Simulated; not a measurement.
# The cost of calculations on InBH2F

InBH2F has 5 atoms, and is taken here as neutral and with spin multiplicity 2. A run at the CCSD(T)/def2-TZVPP level (140 basis functions) took 1.7 min, on 2 threads of an Arm Neoverse V2. Every run below took under five minutes.

Neighbour distances: In–F 1.93 Å, In–B 2.15 Å, B–H 1.19 Å. Single points, run with an electronic-structure code. Settings: def2-TZVPP (140 functions); unrestricted; core potential. Each one ran with 2 threads of an Arm Neoverse V2.
- PBE-D4: 2.1 s; energy −315.92843 hartree
- r²SCAN-D4: 6.0 s; energy −316.07536 hartree
- B3LYP-D4: 3.2 s; energy −316.14000 hartree
- PBE0-D4: 3.0 s; energy −315.92717 hartree
- ωB97M-V: 12 s; energy −315.95816 hartree
- CCSD(T) (6 frozen orbitals): 1.7 min; energy −315.18452 hartree, correlation energy −0.66045 hartree

No ratio to PBE-D4 is drawn for the higher levels, because of different settings or searches for a lower state.

The CCSD(T) run was launched with `dft run in.yaml --threads 2 --pin off --events-out ev --progress --plain --max-ram 4352MiB`.

Each time is the wall time of a single run on a host shared with other jobs, which makes it rough. The times of the program are those of a development build of December 2026. Unless noted, its times include a search for a lower state from other starts. The results hold for the settings shown, and need not be converged.
